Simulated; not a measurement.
The cost of calculations on Si3PH5

Si3PH5 (SMILES [SiH]1=P[SiH2][SiH2]1) has 9 atoms, and is taken here as neutral and with spin multiplicity 1. A run at the CCSD(T)/def2-SVP level (97 basis functions) finished in 3.6 s, on 2 threads of an Arm Neoverse V1. Every run below took under ten seconds.

Neighbour distances: Si–P 2.10 to 2.30 Å, Si–Si 2.33 to 2.37 Å, Si–H 1.49 to 1.50 Å. Single points, computed with an electronic-structure code. Each run used 2 threads of an Arm Neoverse V1.

Method   Basis                       Energy (hartree)  Correlation energy (hartree)  HOMO–LUMO gap (eV)  Dipole (D)  Wall time  Notes
PBE0     def2-TZVPD (217 functions)  −1212.36528       –                             4.40                1.84        8.7 s      also forces
MP2      def2-TZVPP (238 functions)  −1210.96424       −0.50442                      –                   –           6.6 s      20 frozen orbitals
CCSD(T)  def2-SVP (97 functions)     −1210.51534       −0.48151                      –                   –           3.6 s      20 frozen orbitals

No ratio to PBE0/def2-TZVPD is drawn for MP2/def2-TZVPP or CCSD(T)/def2-SVP, since the runs differ in settings.

Another geometry was used too. Neighbour distances: Si–P 2.13 to 2.25 Å, Si–Si 2.34 to 2.37 Å, Si–H 1.47 Å. Single point, run with an electronic-structure code. Settings: def2-SVP (97 functions); no search from other starts. r²SCAN-D4 took 2.0 s on 2 threads of an Arm Neoverse V1. Result: energy −1212.33367 hartree.

The CCSD(T)/def2-SVP run was launched with:
    dft run input.yaml --threads 2 --pin off --max-ram 4350MiB --events-out events.jsonl --progress --plain --runs-dir runs

Times are wall-clock times, each measured once on a host shared with other jobs, which makes it rough. The times of the program are those of a development build of December 2026. Unless noted, its times include a search for a lower state from other starts. The results hold for the settings shown, and need not be converged.
